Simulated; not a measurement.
CH4BeSe at 3 levels of theory: results, times and hardware

CH4BeSe (SMILES [BeH-]1[CH2][SeH+]1) has 7 atoms, and is taken here as neutral and with spin multiplicity 1. A run at the CCSD(T)/def2-TZVPP level (154 basis functions) took 25 s, on 2 threads of an Intel Xeon Platinum 8488C (Sapphire Rapids). Every run below took under a minute.

Neighbour distances include: C–Se 2.02 Å, Be–Se 2.49 Å, Be–C 1.67 Å, Se–H 1.47 Å. Single points, computed with an electronic-structure code. Each one ran with 2 threads of an Intel Xeon Platinum 8488C (Sapphire Rapids).

Method   Basis                       Energy (hartree)  Correlation energy (hartree)  HOMO–LUMO gap (eV)  Dipole (D)  Wall time  Notes
PBE0     def2-TZVPD (152 functions)  −2456.44282       –                             6.27                1.50        2.6 s      also forces
CCSD(T)  def2-TZVPP (154 functions)  −2455.25323       −0.58025                      –                   –           25 s       10 frozen orbitals

No cost ratio is given, since the runs differ in settings.

Another geometry was used too. Neighbour distances include: C–Se 1.98 Å, Be–Se 2.24 Å, Be–C 1.70 Å, Se–H 1.45 Å. Single point, computed with an electronic-structure code. Settings: def2-SVP (75 functions); no search from other starts. r²SCAN-D4 took 1.1 s on 2 threads of an Intel Xeon Platinum 8488C (Sapphire Rapids). Result: energy −2456.39926 hartree.

The CCSD(T)/def2-TZVPP run was launched with:
    dft run input.yaml --threads 2 --pin off --max-ram 4350MiB --events-out events.jsonl --progress --plain --runs-dir runs

Times are wall-clock times, each measured once on a shared host, where other jobs can slow it. The program was a development build of December 2026, and later builds may differ in speed. Unless noted, its times include a search for a lower state from other starts. The results hold for the settings shown, and need not be converged.
